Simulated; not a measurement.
# Al2S: results and run times by method

Al2S has 3 atoms, and is taken here with a charge of +1 and with spin multiplicity 4, which need not be its ground state. A run at the CCSDT(Q)/cc-pVDZ level (54 basis functions) finished in 53 s, on 1 thread of an Arm Neoverse V1. Every run below took under a minute.

Neighbour distances: Al–S 2.17 to 2.19 Å. Single points, run with an electronic-structure code. Settings: unrestricted.

| Method | Basis | Energy (hartree) | Correlation energy (hartree) | Wall time | Hardware | Notes |
| --- | --- | --- | --- | --- | --- | --- |
| LDA | cc-pVDZ (54 functions) | −879.21688 | – | 5.5 s | 1 thread, Arm Neoverse V1 |  |
| PBE | cc-pVDZ (54 functions) | −882.25667 | – | 12 s | 1 thread, Arm Neoverse V1 |  |
| r²SCAN | cc-pVDZ (54 functions) | −882.62574 | – | 26 s | 1 thread, Arm Neoverse V1 | also forces |
| HF | cc-pVDZ (54 functions) | −881.07483 | – | 4.2 s | 1 thread, Arm Neoverse V1 |  |
| B3LYP | cc-pVDZ (54 functions) | −882.74350 | – | 8.0 s | 1 thread, Arm Neoverse V1 |  |
| HSE06 | cc-pVDZ (54 functions) | −882.31311 | – | 15 s | 1 thread, Arm Neoverse V1 |  |
| ωB97M-V | cc-pVDZ (54 functions) | −882.63352 | – | 20 s | 1 thread, Arm Neoverse V1 | also forces |
| B2PLYP | cc-pVDZ (54 functions) | −882.31845 | – | 11 s | 1 thread, Arm Neoverse V1 | 15 frozen orbitals |
| MP2 | cc-pVDZ (54 functions) | −881.25226 | −0.17746 | 5.5 s | 1 thread, Arm Neoverse V1 | 15 frozen orbitals; density fitting; also forces |
| RPA@PBE | cc-pVDZ (54 functions) | −881.39461 | −0.34729 | 16 s | 1 thread, Arm Neoverse V1 | 15 frozen orbitals |
| CCSD(T) | def2-TZVPP (126 functions) | −881.36329 | −0.26992 | 35 s | 1 × NVIDIA H100 + 2 threads, AMD EPYC 7R13 (Zen 3) | 15 frozen orbitals |
| CCSDT(Q) | cc-pVDZ (54 functions) | −881.28708 | −0.21225 | 53 s | 1 thread, Arm Neoverse V1 | 15 frozen orbitals |

No ratio to PBE/cc-pVDZ is drawn for the higher levels, because of different hardware or settings or searches for a lower state. The T1 diagnostic reaches 0.059, so coupled cluster is less dependable here than usual.

The CCSDT(Q)/cc-pVDZ run was launched with `dft run in.yaml --threads 1 --pin off --events-out ev --progress --plain --max-ram 2393MiB`.

Each time is the wall time of a single run on a shared host, where other jobs can slow it. Other jobs may have used the GPU too. The program was a development build of December 2026, and later builds may differ in speed. Unless noted, its times include a search for a lower state from other starts. Results belong to these settings; their convergence is not shown here.
